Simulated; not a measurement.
# Timings for C2H5AlSi: PBE, CCSD(T) and more

C2H5AlSi (SMILES [AlH2][C]#C[SiH3]) has 9 atoms, and is taken here as neutral and with spin multiplicity 1. A run at the CCSD(T)/def2-TZVPP level (216 basis functions) needed 63 s, on 2 threads of an Arm Neoverse V2.

Neighbour distances include: Si–C 1.83 Å, Al–C 1.91 Å, C–C 1.22 Å, Si–H 1.48 Å. Single points, run with an electronic-structure code. Settings: def2-TZVPP (216 functions). Each one ran with 2 threads of an Arm Neoverse V2.
- PBE-D4: 2.4 s; energy −610.72157 hartree
- r²SCAN-D4: 5.5 s; energy −611.01540 hartree
- B3LYP-D4: 3.3 s; energy −611.18521 hartree
- PBE0-D4: 3.7 s; energy −610.78164 hartree, HOMO–LUMO gap 5.95 eV
- ωB97M-V: 10 s; energy −611.04153 hartree
- CCSD(T) (12 frozen orbitals): 63 s; energy −610.06351 hartree, correlation energy −0.56576 hartree

At the same numerical settings on the same kind of machine, r²SCAN-D4 took about 2.3 times as long as PBE-D4, ωB97M-V about 4.2 times and CCSD(T) about 27 times.

The CCSD(T) run was launched with `dft run in.yaml --threads 2 --pin off --events-out ev --progress --plain --max-ram 4352MiB`.

Times are wall-clock times, each measured once on a host shared with other jobs, which makes it rough. The times of the program are those of a development build of December 2026. Unless noted, its times include a search for a lower state from other starts. Results belong to these settings; their convergence is not shown here.
